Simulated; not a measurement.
How long does PBE0 take for In13P13H32?

In13P13H32 has 58 atoms, and is taken here with a charge of −1 and with spin multiplicity 2. A run at the PBE0-D4/def2-TZVP level (1323 basis functions) took 45 s, on one NVIDIA H100 GPU and 11 threads of an AMD EPYC 7R13 (Zen 3). Every run below took under a minute.

Neighbour distances: In–P 2.53 to 2.68 Å, In–H 1.74 to 1.75 Å, P–H 1.43 to 1.44 Å. Single points, computed with an electronic-structure code. Settings: def2-TZVP (1323 functions); unrestricted; no search from other starts; density fitting; core potential. Hardware for each run: one NVIDIA H100 GPU and 11 threads of an AMD EPYC 7R13 (Zen 3).

Method   Energy (hartree)  Wall time  Notes
BLYP-D4  −6928.83473       21 s       started from an earlier run
PBE-D4   −6927.39441       22 s       started from an earlier run
PBE0-D4  −6927.79613       45 s

No ratio to PBE-D4 is drawn for PBE0-D4, since the runs differ in settings. The highest filled level lies above zero in at least one run, where the extra charge is then held only by the finite basis.

The PBE0-D4 run was launched with:
    dft run in.yaml --threads 11 --pin off --events-out ev --progress --plain --max-ram 174080MiB --backend cuda --devices 0, --max-vram 75GiB

Times are wall-clock times, each measured once on a host shared with other jobs, which makes it rough. The program was a development build of December 2026, and later builds may differ in speed. Results belong to these settings; their convergence is not shown here.
